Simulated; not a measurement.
# How long does PBE0 take for CH5OSSi?

CH5OSSi (SMILES C[Si](O)=[SH+]) has 9 atoms, and is taken here with a charge of +1 and with spin multiplicity 3, which need not be its ground state. A run at the PBE0/def2-TZVPD level (211 basis functions) took 47 s, on 1 thread of an Arm Neoverse N1.

Neighbour distances include: Si–S 2.07 Å, Si–O 1.62 Å, Si–C 1.84 Å, S–H 1.37 Å. Single point, run with an electronic-structure code. Settings: def2-TZVPD (211 functions); unrestricted. PBE0 took 47 s on 1 thread of an Arm Neoverse N1. Result: energy −803.34150 hartree.

Another geometry was used too. Neighbour distances include: Si–S 2.09 Å, Si–O 1.58 Å, Si–C 1.87 Å, S–H 1.34 Å. Single point, run with an electronic-structure code. Settings: def2-SVP (89 functions); unrestricted; no search from other starts. r²SCAN-D4 took 9.6 s on 1 thread of an Arm Neoverse N1. Result: energy −803.22993 hartree.

The PBE0/def2-TZVPD run was launched with `dft run input.yaml --threads 1 --pin off --max-ram 2610MiB --events-out events.jsonl --progress --plain --runs-dir runs`.

Each time is the wall time of a single run on a shared host, where other jobs can slow it. The program was a development build of December 2026, and later builds may differ in speed. Unless noted, its times include a search for a lower state from other starts. The results hold for the settings shown, and need not be converged.
